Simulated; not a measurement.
# Pd16C2O2 at 3 levels of theory: results, times and hardware

The system is a slab of composition Pd16C2O2. A run at the r²SCAN level (20 atoms, 6×6×1 k mesh) took 2.6 min, on 4 threads of an Intel Xeon Platinum 8259CL (Cascade Lake). Every run below took under five minutes.

Cell: 20 atoms, edges of 5.501, 5.501 and 22.335 Å, angles of 90°. Single points with forces, run with an electronic-structure code. Settings: a 6×6×1 k mesh; no spin polarisation.
- PBE (plane waves to 420 eV with PAW): 58 s on 4 threads of an Intel Xeon Platinum 8259CL (Cascade Lake); no gap, largest force 0.225 eV/Å
- revPBE-D3(BJ) (plane waves to 420 eV with PAW): 61 s on 4 threads of an Intel Xeon Platinum 8259CL (Cascade Lake); no gap, largest force 0.324 eV/Å
- r²SCAN (plane waves to 500 eV with PAW): 2.6 min on 4 threads of an Intel Xeon Platinum 8259CL (Cascade Lake); no gap, largest force 0.881 eV/Å
- r²SCAN (plane waves to 500 eV with PAW): 11 s on one NVIDIA H100 GPU and 2 threads of an AMD EPYC 7R13 (Zen 3); no gap, largest force 0.881 eV/Å

No ratio to PBE is drawn for r²SCAN (CPU) or r²SCAN (GPU), since the runs differ in hardware or settings.

The r²SCAN (CPU) run was launched with `dft run input.yaml --threads 4 --pin off --max-ram 8192MiB --backend cpu --events-out ev --progress --plain --runs-dir out`.

Times are wall-clock times, each measured once on a shared host, where other jobs can slow it. Other jobs may have used the GPU too. The times of the program are those of a development build of December 2026. The results hold for the settings shown, and need not be converged.
